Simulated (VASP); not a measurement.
# Timings for Ti2N2S: PBE and SCAN

The system is a crystal of composition Ti2N2S. A run at the SCAN level (5 atoms, 9×9×5 k mesh) finished in 4.0 min in VASP, with 1 MPI rank on an AMD EPYC 7R13 (Zen 3). Every run below took under five minutes.

Cell: 5 atoms, space group P-3m1, edges of 3.396, 3.396 and 6.149 Å, angles of 90°, 90° and 120°, 12.28 Å³ per atom. Single points with forces and stress, run with VASP 6.6.1. Settings: a 9×9×5 k mesh; no spin polarisation. Hardware for each run: 1 MPI rank on an AMD EPYC 7R13 (Zen 3).
- PBE (plane waves to 520 eV with PAW (N, S, Ti_sv)): 4.4 min; no gap, pressure −0.5 GPa, largest force 0.042 eV/Å
- SCAN (plane waves to 500 eV with PAW (N, S, Ti)): 4.0 min; no gap, pressure −1.9 GPa, largest force 0.138 eV/Å

No ratio is drawn from the two times, since the runs differ in settings.

The SCAN run was launched with `mpirun -np 1 vasp_std > vasp.out`.

Times are wall-clock times, each measured once on a host shared with other jobs, which makes it rough. The results hold for the settings shown, and need not be converged.
